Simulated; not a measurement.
# C2H4AlO: results and run times by method

C2H4AlO (SMILES C[CH+][O][Al]) has 8 atoms, and is taken here with a charge of +1 and with spin multiplicity 1. A run at the CCSD(T)/def2-TZVP level (154 basis functions) took 29 s, on 2 threads of an Intel Xeon at 2.5 GHz (Skylake/Cascade Lake). Every run below took under a minute.

Neighbour distances: Al–O 1.96 Å, C–O 1.24 Å, C–C 1.47 Å, C–H 1.10 to 1.11 Å. Single points, computed with an electronic-structure code. Hardware for each run: 2 threads of an Intel Xeon at 2.5 GHz (Skylake/Cascade Lake).

| Method | Basis | Energy (hartree) | Correlation energy (hartree) | HOMO–LUMO gap (eV) | Wall time | Notes |
| --- | --- | --- | --- | --- | --- | --- |
| PBE0 | def2-TZVPD (193 functions) | −395.80179 | – | 4.91 | 7.8 s | also forces |
| CCSD(T) | def2-TZVP (154 functions) | −395.34560 | −0.64063 | – | 29 s | 8 frozen orbitals |

No cost ratio is given, since the runs differ in settings.

Another geometry was used too. Neighbour distances: Al–O 1.72 Å, C–O 1.27 Å, C–C 1.45 Å, C–H 1.09 to 1.10 Å. Single point, run with an electronic-structure code. Settings: def2-SVP (80 functions); no search from other starts. r²SCAN-D4 took 2.2 s on 2 threads of an Intel Xeon at 2.5 GHz (Skylake/Cascade Lake). Result: energy −395.70338 hartree, HOMO–LUMO gap 1.74 eV.

The CCSD(T)/def2-TZVP run was launched with `dft run input.yaml --threads 2 --pin off --max-ram 4350MiB --events-out events.jsonl --progress --plain --runs-dir runs`.

Each time is the wall time of a single run on a shared host, where other jobs can slow it. The program was a development build of December 2026, and later builds may differ in speed. Unless noted, its times include a search for a lower state from other starts. Results belong to these settings; their convergence is not shown here.
